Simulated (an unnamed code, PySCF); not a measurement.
# What r²SCAN and CCSD(T) cost for C2H12NPSi2

C2H12NPSi2 (SMILES CC[SiH](N)[SiH2]P) has 18 atoms, and is taken here as neutral and with spin multiplicity 1. A run at the CCSD(T)/def2-SVP level (156 basis functions) took 28 s in the unnamed code, on 4 threads of an Arm Neoverse V2.

Neighbour distances include: Si–P 2.28 Å, Si–Si 2.35 Å, Si–N 1.74 Å, Si–C 1.89 Å. Single points, computed with the unnamed code. Each one ran with 4 threads of an Arm Neoverse V2.
- MP2 (def2-TZVPP, 387 functions; 18 frozen orbitals): 11 s; energy −1056.87984 hartree, correlation energy −0.98008 hartree
- CCSD(T) (def2-SVP, 156 functions; 18 frozen orbitals): 28 s; energy −1056.32483 hartree, correlation energy −0.90451 hartree

No ratio is drawn from the two times, since the runs differ in settings.

Another geometry was used too. Neighbour distances include: Si–P 2.24 Å, Si–Si 2.34 Å, Si–N 1.73 Å, Si–C 1.91 Å. TDDFT calculation with polarisability, computed with PySCF 2.14.0 (with in-house routines). Settings: def2-SVPD (228 functions); density fitting; PBE0 (6 singlets and 2 triplets). Result: lowest singlet excitation 5.21 eV, HOMO–LUMO gap 6.31 eV.

Another geometry was used too. Neighbour distances include: Si–P 2.24 Å, Si–Si 2.32 Å, Si–N 1.73 Å, Si–C 1.91 Å. Single point, computed with the unnamed code. Settings: def2-SVP (156 functions); no search from other starts. r²SCAN-D4 took 2.5 s on 4 threads of an Arm Neoverse V2. Result: energy −1058.00038 hartree.

The CCSD(T)/def2-SVP run was launched with `dft run input.yaml --threads 4 --pin off --max-ram 7830MiB --events-out events.jsonl --progress --plain --runs-dir runs`.

Times are wall-clock times, each measured once on a shared host, where other jobs can slow it. The unnamed code was a development build of December 2026, and later builds may differ in speed. Unless noted, its times include a search for a lower state from other starts. Results belong to these settings; their convergence is not shown here.
